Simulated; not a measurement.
# How long does CCSD(T) take for C5HF2N?

C5HF2N (SMILES C#CC#N.FC#CF) has 9 atoms, and is taken here as neutral and with spin multiplicity 1. A run at the CCSD(T)/pcseg-1 level (117 basis functions) took 67 s, on 1 thread of an Intel Xeon at 2.5 GHz (Skylake/Cascade Lake). Every run below took under five minutes.

Neighbour distances: C–F 1.28 to 1.29 Å, C–N 1.15 Å, C–C 1.20 to 1.36 Å, C–H 1.05 Å. No bond of normal length joins C2F2 and C3HN, which come within 3.19 Å. Single points, computed with an electronic-structure code. Settings: pcseg-1 (117 functions). Hardware for each run: 1 thread of an Intel Xeon at 2.5 GHz (Skylake/Cascade Lake).
- B97M-V: 21 s; energy −445.12094 hartree
- B3LYP-D3(BJ)-ATM: 6.9 s; energy −445.24605 hartree
- r²SCAN0: 9.3 s; energy −444.90847 hartree
- ωB97X-V: 19 s; energy −445.07365 hartree
- CCSD(T) (8 frozen orbitals): 67 s; energy −444.07380 hartree, correlation energy −1.20533 hartree

On like hardware and at like settings, B3LYP-D3(BJ)-ATM took about 0.33 times as long as B97M-V. A ratio under one can come from fewer iterations or a quieter host. No ratio to B97M-V is drawn for CCSD(T), since the runs differ in settings.

The CCSD(T) run was launched with `dft run run.yaml --threads 1 --pin off --max-ram 2610MiB --events-out events.jsonl --progress --plain --runs-dir runs`.

Times are wall-clock times, each measured once on a host shared with other jobs, which makes it rough. The times of the program are those of a development build of December 2026. Unless noted, its times include a search for a lower state from other starts. The results hold for the settings shown, and need not be converged.
